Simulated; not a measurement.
# What PBE and CCSD(T) cost for C2H6AsN

C2H6AsN (SMILES C1C[AsH]N1) has 10 atoms, and is taken here as neutral and with spin multiplicity 1. A run at the CCSD(T)/def2-TZVPP level (225 basis functions) took 2.1 min, on 4 threads of an Arm Neoverse V1.

Neighbour distances include: As–N 1.90 Å, C–As 1.99 Å, C–N 1.48 Å, C–C 1.54 Å. Single points, run with an electronic-structure code. Each run used 4 threads of an Arm Neoverse V1.

| Method | Basis | Energy (hartree) | Correlation energy (hartree) | HOMO–LUMO gap (eV) | Dipole (D) | Wall time | Notes |
| --- | --- | --- | --- | --- | --- | --- | --- |
| PBE-D4 | def2-TZVPP (225 functions) | −2369.96240 | – | 3.93 | 1.54 | 2.3 s | also forces |
| r²SCAN-D4 | def2-TZVPP (225 functions) | −2370.37683 | – | 4.40 | 1.60 | 4.4 s | also forces |
| PBE0-D4 | def2-TZVPP (225 functions) | −2370.04039 | – | 6.12 | – | 2.7 s |  |
| ωB97M-V | def2-TZVPP (225 functions) | −2370.27436 | – | 10.24 | 1.59 | 11 s | also forces |
| ωB97X-V | def2-TZVPP (225 functions) | −2370.22056 | – | 10.54 | – | 7.0 s |  |
| B2PLYP | def2-TZVPP (225 functions) | −2369.97295 | – | – | – | 4.9 s | 12 frozen orbitals |
| MP2 | def2-QZVPP (440 functions) | −2369.07904 | −1.14141 | – | – | 22 s | 12 frozen orbitals |
| CCSD(T) | def2-TZVPP (225 functions) | −2368.77316 | −0.88709 | – | – | 2.1 min | 12 frozen orbitals |

On like hardware and at like settings, r²SCAN-D4/def2-TZVPP took about 1.9 times as long as PBE-D4/def2-TZVPP, and ωB97M-V/def2-TZVPP about 4.5 times. No ratio to PBE-D4/def2-TZVPP is drawn for the other higher levels, since the runs differ in settings.

The CCSD(T)/def2-TZVPP run was launched with `dft run in.yaml --threads 4 --pin off --events-out ev --progress --plain --max-ram 10444MiB`.

Each time is the wall time of a single run on a host shared with other jobs, which makes it rough. The times of the program are those of a development build of December 2026. Unless noted, its times include a search for a lower state from other starts. The results hold for the settings shown, and need not be converged.
